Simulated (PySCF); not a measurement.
C4H7Al: results and run times by method

C4H7Al (SMILES C=C1C[CH]1[AlH2]) has 12 atoms, and is taken here as neutral and with spin multiplicity 1. An NMR calculation at the B3LYP/pcSseg-2 level (285 basis functions) finished in 39 s in PySCF, on 1 thread of an Arm Neoverse V1.

Neighbour distances: Al–C 1.94 Å, C–C 1.33 to 1.54 Å, Al–H 1.59 Å, C–H 1.09 to 1.10 Å. NMR calculations, computed with PySCF 2.14.0 (with in-house routines). Settings: pcSseg-2 (285 functions); density fitting.

Method  Mean C shielding (ppm)  Mean H shielding (ppm)  HOMO–LUMO gap (eV)  Wall time  Hardware
BP86    109.5                   27.58                   4.01                61 s       1 thread, Arm Neoverse V1
PBE     109.6                   27.51                   3.97                64 s       1 thread, Arm Neoverse V1
B3LYP   110.2                   27.89                   5.39                39 s       1 thread, Arm Neoverse V1
PBE0    115.4                   27.71                   5.82                48 s       1 thread, Intel Xeon Platinum 8259CL (Cascade Lake)

On like hardware and at like settings, B3LYP took about 0.63 times as long as BP86. A ratio under one can come from fewer iterations or a quieter host. No ratio to BP86 is drawn for PBE0, since the runs differ in hardware.

Times are wall-clock times, each measured once on a host shared with other jobs, which makes it rough. Results belong to these settings; their convergence is not shown here.
